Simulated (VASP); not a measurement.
# As: results and run times by method

The system is a crystal of composition As. A relaxation of cell and atoms at the r²SCAN level (2 atoms, 22×22×22 k mesh) took 45 min in VASP, with 1 MPI rank on an Intel Xeon.

Starting cell: 2 atoms, space group I4_1/amd, edges of 4.016 Å, angles of 97.4°, 97.4° and 137.8°, 20.29 Å³ per atom. Relaxations of cell and atoms, run with VASP 6.6.1. Settings: plane waves to 600 eV with PAW (As); a 22×22×22 k mesh; no spin polarisation.

| Method | Relaxed volume (Å³/atom) | Gap (eV) | Wall time | Hardware |
| --- | --- | --- | --- | --- |
| PBE | 20.31 | none | 5.6 min | 1 MPI rank, Intel Xeon 6975P-C (Granite Rapids) |
| PBEsol | 19.45 | none | 14 min | 1 MPI rank, AMD EPYC (Zen 5) |
| r²SCAN | 19.90 | none | 45 min | 1 MPI rank, Intel Xeon |

No ratio to PBE is drawn for r²SCAN, since the runs differ in hardware and settings. The cell relaxes to 19.90 Å³ per atom with r²SCAN, against 20.31 with PBE. The time of r²SCAN includes a first step with PBE, which took 93 s.

Each step of the r²SCAN run was launched with `mpirun -np 1 vasp_std > vasp.out`.

Each time is the wall time of a single run on a shared host, where other jobs can slow it. Results belong to these settings; their convergence is not shown here.
